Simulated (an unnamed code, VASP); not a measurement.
# What r²SCAN cost for NiHO2

The system is a crystal of composition NiHO2. A relaxation of cell and atoms at the r²SCAN level (8 atoms, 4×4×6 k mesh) needed 3.7 min in the unnamed code, on 2 threads of an Intel Xeon Platinum 8488C (Sapphire Rapids), building on an earlier run.

Starting cell: 8 atoms, space group Pmn2_1, edges of 4.830, 4.268 and 2.937 Å, angles of 90°, 7.57 Å³ per atom. Relaxation of cell and atoms, computed with the unnamed code. Further output: DOS, Bader charges, populations and fields on a grid. Settings: plane waves to 500 eV with PAW; a 4×4×6 k mesh; spin-polarised; started from an earlier run. r²SCAN took 3.7 min on 2 threads of an Intel Xeon Platinum 8488C (Sapphire Rapids). Result: relaxed volume 7.27 Å³/atom, no gap, net moment 2.00 μB.

Another cell: 16 atoms, space group Pmn2_1, edges of 4.862, 4.322 and 5.913 Å, angles of 90°, 7.77 Å³ per atom. Single point with forces, stress and populations, run with VASP 6.6.1. Settings: plane waves to 600 eV with PAW (H, Ni, O); a 4×4×3 k mesh; spin-polarised; PBE+U (U = 4.6 eV on Ni) with 1 MPI rank on an Intel Xeon Platinum 8488C (Sapphire Rapids). Result: no gap, pressure 4.2 GPa, largest force 3.220 eV/Å, net moment 1.24 μB.

The forces show that the atoms are well away from equilibrium.

The r²SCAN run was launched with `dft run input.yaml --threads 2 --pin off --max-ram 4096MiB --backend cpu --events-out ev --progress --plain --runs-dir out`.

Each time is the wall time of a single run on a shared host, where other jobs can slow it. The unnamed code was a development build of December 2026, and later builds may differ in speed. Some runs may not have reached the lowest state. Results belong to these settings; their convergence is not shown here.
